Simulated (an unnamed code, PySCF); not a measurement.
The cost of calculations on CH3Cl3OSi

CH3Cl3OSi (SMILES CO[Si](Cl)(Cl)Cl) has 9 atoms, and is taken here as neutral and with spin multiplicity 1. A run at the CCSD(T)/def2-TZVPP level (272 basis functions) needed 4.5 min in the unnamed code, on 4 threads of an Arm Neoverse V1.

Neighbour distances: Si–Cl 2.02 to 2.03 Å, Si–O 1.61 Å, C–O 1.42 Å, C–H 1.09 Å. Single points, computed with the unnamed code. Each one ran with 4 threads of an Arm Neoverse V1.

Method     Basis                       Energy (hartree)  Correlation energy (hartree)  HOMO–LUMO gap (eV)  Dipole (D)  Wall time  Notes
LDA        def2-TZVPP (272 functions)  −1779.01637       –                             6.45                –           1.7 s
revPBE-D4  def2-TZVPP (272 functions)  −1785.20218       –                             6.63                –           2.7 s
B97M-V     def2-TZVPP (272 functions)  −1785.08369       –                             7.53                –           12 s
r²SCAN-D4  def2-TZVPP (272 functions)  −1785.36274       –                             7.36                1.91        6.5 s      also forces
HSE06-D4   def2-TZVPP (272 functions)  −1784.80474       –                             8.40                –           5.5 s
LC-ωPBE    def2-TZVPP (272 functions)  −1784.99627       –                             14.45               –           3.4 s
PBE0-D4    def2-TZVPP (272 functions)  −1784.84034       –                             9.19                –           5.5 s
PBE-QIDH   def2-TZVPP (272 functions)  −1784.48627       –                             –                   –           7.5 s      22 frozen orbitals
MP2        def2-QZVPP (484 functions)  −1783.45658       −1.18489                      –                   –           27 s       22 frozen orbitals
RPA@PBE    def2-TZVPP (272 functions)  −1783.89714       −1.75233                      –                   –           7.0 s      22 frozen orbitals
CCSD(T)    def2-TZVPP (272 functions)  −1783.41057       −1.19189                      –                   –           4.5 min    22 frozen orbitals

At the same numerical settings on the same kind of machine, PBE-QIDH/def2-TZVPP took about 4.4 times as long as LDA/def2-TZVPP, RPA@PBE/def2-TZVPP about 4.1 times and CCSD(T)/def2-TZVPP about 160 times. No ratio to LDA/def2-TZVPP is drawn for r²SCAN-D4/def2-TZVPP or MP2/def2-QZVPP, since the runs differ in settings.

Neighbour distances: Si–Cl 2.02 to 2.03 Å, Si–O 1.61 Å, C–O 1.42 Å, C–H 1.09 Å. Single points, computed with PySCF 2.14.0. Settings: density fitting. Each one ran with 2 threads of an Intel Xeon Platinum 8488C (Sapphire Rapids).

Method     Basis                       Energy (hartree)  Correlation energy (hartree)  HOMO–LUMO gap (eV)  Dipole (D)  Notes
PBE-D4     def2-TZVPP (272 functions)  −1784.69522       –                             6.57                1.83
r²SCAN-D4  def2-TZVPP (272 functions)  −1785.36302       –                             7.36                1.91
ωB97M-V    def2-TZVPP (272 functions)  −1785.41315       –                             13.58               1.90
PBE-QIDH   def2-TZVPP (272 functions)  −1784.48613       –                             –                   –           22 frozen orbitals
MP2        def2-TZVPP (272 functions)  −1783.30325       −1.08478                      –                   –           22 frozen orbitals
CCSD(T)    def2-SVP (115 functions)    −1782.37749       −0.88467                      –                   –           22 frozen orbitals

Neighbour distances at the start: Si–Cl 2.13 Å, Si–O 1.68 Å, C–O 1.42 Å, C–H 1.11 Å. Geometry optimisations, run with the unnamed code.

Method     Basis                     Energy (hartree)  Dipole (D)  Wall time  Hardware
r²SCAN-D4  STO-3G (49 functions)     −1765.41751       2.99        59 s       1 thread, AMD EPYC 7R43 (Zen 3)
PBE0       def2-SVP (115 functions)  −1784.10666       1.94        43 s       2 threads, AMD EPYC 7R43 (Zen 3)

No ratio is drawn from the two times, since the runs differ in hardware and settings.

The CCSD(T)/def2-TZVPP run was launched with:
    dft run in.yaml --threads 4 --pin off --events-out ev --progress --plain --max-ram 10444MiB

Times are wall-clock times, each measured once on a host shared with other jobs, which makes it rough. The times of the unnamed code are those of a development build of December 2026. Unless noted, its times include a search for a lower state from other starts. Results belong to these settings; their convergence is not shown here.
